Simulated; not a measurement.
# How long does CCSD(T) take for AlH3OF2?

AlH3OF2 has 7 atoms, and is taken here as neutral and with spin multiplicity 1. A run at the CCSD(T)/def2-TZVPP level (177 basis functions) took 26 s, on 4 threads of an Arm Neoverse V2. Every run below took under a minute.

Neighbour distances: Al–F 1.65 to 1.67 Å, Al–O 1.97 Å, Al–H 1.58 Å, O–H 0.96 to 0.97 Å. The geometry need not be a minimum. Single points, run with an electronic-structure code. Each run used 4 threads of an Arm Neoverse V2.

| Method | Basis | Energy (hartree) | Correlation energy (hartree) | HOMO–LUMO gap (eV) | Wall time | Notes |
| --- | --- | --- | --- | --- | --- | --- |
| LDA | def2-TZVPP (177 functions) | −516.58194 | – | – | 0.60 s |  |
| PBE-D4 | def2-TZVPP (177 functions) | −519.05290 | – | – | 0.95 s |  |
| B97M-V | def2-TZVPP (177 functions) | −519.31209 | – | – | 3.7 s |  |
| r²SCAN-D4 | def2-TZVPP (177 functions) | −519.32159 | – | – | 1.9 s |  |
| B3LYP-D4 | def2-TZVPP (177 functions) | −519.49900 | – | – | 1.3 s |  |
| PBE0-D4 | def2-TZVPP (177 functions) | −519.07778 | – | 8.17 | 1.1 s |  |
| ωB97M-V | def2-TZVPP (177 functions) | −519.37521 | – | – | 3.5 s |  |
| B2PLYP | def2-TZVPP (177 functions) | −519.20119 | – | – | 2.0 s | 8 frozen orbitals |
| MP2 | def2-QZVPP (331 functions) | −518.67530 | −0.92151 | – | 6.5 s | 8 frozen orbitals |
| RPA@PBE | def2-TZVPP (177 functions) | −518.97176 | −1.28893 | – | 2.0 s | 8 frozen orbitals |
| CCSD(T) | def2-TZVPP (177 functions) | −518.61178 | −0.87977 | – | 26 s | 8 frozen orbitals |

At the same numerical settings on the same kind of machine, B2PLYP/def2-TZVPP took about 0.54 times as long as B97M-V/def2-TZVPP, RPA@PBE/def2-TZVPP about 0.56 times and CCSD(T)/def2-TZVPP about 7.0 times. A ratio under one can come from fewer iterations or a quieter host. No ratio to B97M-V/def2-TZVPP is drawn for MP2/def2-QZVPP, since the runs differ in settings.

The CCSD(T)/def2-TZVPP run was launched with `dft run in.yaml --threads 4 --pin off --events-out ev --progress --plain --max-ram 9574MiB`.

Each time is the wall time of a single run on a host shared with other jobs, which makes it rough. The times of the program are those of a development build of December 2026. Unless noted, its times include a search for a lower state from other starts. Results belong to these settings; their convergence is not shown here.
